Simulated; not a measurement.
# CHFSi at 10 levels of theory: results, times and hardware

CHFSi has 4 atoms, and is taken here as neutral and with spin multiplicity 5, which need not be its ground state. A run at the CCSD(T)/def2-QZVPP level (214 basis functions) finished in 51 s, on 4 threads of an Intel Xeon Platinum 8259CL (Cascade Lake).

Neighbour distances: Si–C 1.86 Å, C–F 1.33 Å, C–H 1.09 Å. Single points, computed with an electronic-structure code. Settings: unrestricted.

| Method | Basis | Energy (hartree) | Correlation energy (hartree) | Wall time | Hardware | Notes |
| --- | --- | --- | --- | --- | --- | --- |
| PBE | cc-pVDZ (51 functions) | −427.50421 | – | 0.94 s | 1 thread, AMD EPYC 7R13 (Zen 3) |  |
| r²SCAN | cc-pVDZ (51 functions) | −427.71339 | – | 2.3 s | 1 thread, AMD EPYC 7R13 (Zen 3) |  |
| HF | cc-pVDZ (51 functions) | −426.63830 | – | 0.37 s | 1 thread, AMD EPYC 7R13 (Zen 3) |  |
| B3LYP | cc-pVDZ (51 functions) | −427.80578 | – | 1.6 s | 1 thread, AMD EPYC 7R13 (Zen 3) |  |
| PBE0 | cc-pVDZ (51 functions) | −427.53587 | – | 1.4 s | 1 thread, AMD EPYC 7R13 (Zen 3) |  |
| ωB97M-V | cc-pVDZ (51 functions) | −427.72190 | – | 5.5 s | 1 thread, AMD EPYC 7R13 (Zen 3) |  |
| B2PLYP | cc-pVDZ (51 functions) | −427.55002 | – | 1.7 s | 1 thread, AMD EPYC 7R13 (Zen 3) | 7 frozen orbitals |
| RPA@PBE | cc-pVDZ (51 functions) | −427.16405 | −0.56424 | 1.2 s | 1 thread, AMD EPYC 7R13 (Zen 3) | 7 frozen orbitals |
| CCSD(T) | cc-pVDZ (51 functions) | −427.00700 | −0.36870 | 4.1 s | 1 thread, AMD EPYC 7R13 (Zen 3) | 7 frozen orbitals |
| CCSD(T) | def2-QZVPP (214 functions) | −427.22189 | −0.50737 | 51 s | 4 threads, Intel Xeon Platinum 8259CL (Cascade Lake) | 7 frozen orbitals |
| CCSDT(Q) | cc-pVDZ (51 functions) | −427.00884 | −0.37053 | 5.5 s | 1 × NVIDIA H100 + 2 threads, AMD EPYC 7R13 (Zen 3) | 7 frozen orbitals |

No ratio to PBE/cc-pVDZ is drawn for the higher levels, because of different hardware or settings or searches for a lower state. CCSDT(Q)/cc-pVDZ lies 1.84 millihartree below CCSD(T)/cc-pVDZ. A busy host probably lengthened the run of CCSD(T)/cc-pVDZ.

The CCSD(T)/def2-QZVPP run was launched with `dft run in.yaml --threads 4 --pin off --events-out ev --progress --plain --max-ram 9574MiB`.

Times are wall-clock times, each measured once on a host shared with other jobs, which makes it rough. Other jobs may have used the GPU too. The program was a development build of December 2026, and later builds may differ in speed. Unless noted, its times include a search for a lower state from other starts. The results hold for the settings shown, and need not be converged.
